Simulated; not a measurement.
Ge3 at 11 levels of theory: results, times and hardware

Ge3 has 3 atoms, and is taken here as neutral and with spin multiplicity 3, which need not be its ground state. A run at the RPA@PBE/def2-TZVP level (144 basis functions) took 5.5 s, on 2 threads of an Intel Xeon Platinum 8488C (Sapphire Rapids), building on an earlier run.

Neighbour distances: Ge–Ge 2.46 Å. Single points, computed with an electronic-structure code. Settings: def2-TZVP (144 functions); unrestricted; no search from other starts; started from an earlier run. Each run used 2 threads of an Intel Xeon Platinum 8488C (Sapphire Rapids).

Method     Energy (hartree)  Correlation energy (hartree)  Wall time  Notes
PBE-D4     −6230.06531       –                             3.1 s
revPBE-D4  −6230.53022       –                             3.2 s
B97M-V     −6229.80567       –                             15 s
r²SCAN-D4  −6230.96196       –                             7.5 s
HF         −6226.07184       –                             11 s
B3LYP-D4   −6231.13313       –                             8.0 s
HSE06-D4   −6230.21127       –                             9.0 s
PBE0-D4    −6230.20837       –                             8.5 s
PBE-QIDH   −6229.20183       –                             14 s       27 frozen orbitals
MP2        −6226.75084       −0.67899                      9.5 s      27 frozen orbitals
RPA@PBE    −6227.01995       −1.01508                      5.5 s      27 frozen orbitals

No ratio to PBE-D4 is drawn for the higher levels, because of a start from an earlier run.

The RPA@PBE run was launched with:
    dft run in.yaml --threads 2 --pin off --events-out ev --progress --plain --max-ram 4352MiB

Times are wall-clock times, each measured once on a host shared with other jobs, which makes it rough. The times of the program are those of a development build of December 2026. The results hold for the settings shown, and need not be converged.
